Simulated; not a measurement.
# What r²SCAN and CCSD(T) cost for C2OSn

C2OSn has 4 atoms, and is taken here as neutral and with spin multiplicity 1. A run at the CCSD(T)/def2-TZVPP level (143 basis functions) needed 65 s, on 1 thread of an Arm Neoverse V1. Every run below took under five minutes.

Neighbour distances: Sn–C 2.02 Å, C–O 1.32 to 1.47 Å, C–C 1.43 Å. Single points, run with an electronic-structure code. Settings: core potential. Each run used 1 thread of an Arm Neoverse V1.
- PBE0 (def2-TZVPD, 170 functions; also forces): 6.3 s; energy −365.43987 hartree, HOMO–LUMO gap 2.61 eV, dipole 4.17 D
- CCSD(T) (def2-TZVPP, 143 functions; 7 frozen orbitals): 65 s; energy −364.67002 hartree, correlation energy −0.86424 hartree

No cost ratio is given, since the runs differ in settings.

Another geometry was used too. Neighbour distances: Sn–C 2.00 Å, C–O 1.30 to 1.47 Å, C–C 1.41 Å. Single point, run with an electronic-structure code. Settings: def2-SVP (68 functions); no search from other starts; core potential. r²SCAN-D4 took 1.6 s on 1 thread of an Arm Neoverse V1. Result: energy −365.42285 hartree.

The CCSD(T)/def2-TZVPP run was launched with `dft run input.yaml --threads 1 --pin off --max-ram 2610MiB --events-out events.jsonl --progress --plain --runs-dir runs`.

Each time is the wall time of a single run on a shared host, where other jobs can slow it. The program was a development build of December 2026, and later builds may differ in speed. Unless noted, its times include a search for a lower state from other starts. The results hold for the settings shown, and need not be converged.
